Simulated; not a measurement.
# CH6ClFO2Si2: results and run times by method

CH6ClFO2Si2 (SMILES O[SiH](F)C[SiH](O)Cl) has 13 atoms, and is taken here as neutral and with spin multiplicity 1. A run at the CCSD(T)/def2-TZVPP level (334 basis functions) needed 15 s, on one NVIDIA H100 GPU and 2 threads of an AMD EPYC 7R13 (Zen 3). Every run below took under a minute.

Neighbour distances include: Si–Cl 2.06 Å, Si–F 1.60 Å, Si–O 1.63 to 1.65 Å, Si–C 1.84 to 1.87 Å. Single points, computed with an electronic-structure code. Each one ran with one NVIDIA H100 GPU and 2 threads of an AMD EPYC 7R13 (Zen 3).

| Method | Basis | Energy (hartree) | Correlation energy (hartree) | HOMO–LUMO gap (eV) | Dipole (D) | Wall time | Notes |
| --- | --- | --- | --- | --- | --- | --- | --- |
| PBE-D4 | def2-TZVPP (334 functions) | −1330.82210 | – | 6.50 | 2.75 | 3.7 s | also forces |
| r²SCAN-D4 | def2-TZVPP (334 functions) | −1331.40197 | – | 7.42 | 2.83 | 3.6 s | also forces |
| B3LYP-D4 | def2-TZVPP (334 functions) | −1331.69213 | – | 8.18 | 2.83 | 4.8 s | also forces |
| PBE0-D4 | def2-TZVPP (334 functions) | −1330.92507 | – | 8.77 | – | 4.5 s |  |
| ωB97X-V | def2-TZVPP (334 functions) | −1331.36122 | – | 13.08 | – | 3.9 s |  |
| B2PLYP | def2-TZVPP (334 functions) | −1331.06321 | – | – | – | 6.0 s | 19 frozen orbitals |
| MP2 | def2-QZVPP (618 functions) | −1329.81258 | −1.44381 | – | – | 7.5 s | 19 frozen orbitals |
| CCSD(T) | def2-TZVPP (334 functions) | −1329.74985 | −1.42647 | – | – | 15 s | 19 frozen orbitals |

No ratio to PBE-D4/def2-TZVPP is drawn for the higher levels, because of different settings or a GPU on a shared host.

The CCSD(T)/def2-TZVPP run was launched with `dft run in.yaml --threads 2 --pin off --events-out ev --progress --plain --max-ram 32768MiB --backend cuda --devices 0, --max-vram 18GiB`.

Times are wall-clock times, each measured once on a shared host, where other jobs can slow it. Other jobs may have used the GPU too. The times of the program are those of a development build of December 2026. Unless noted, its times include a search for a lower state from other starts. Results belong to these settings; their convergence is not shown here.
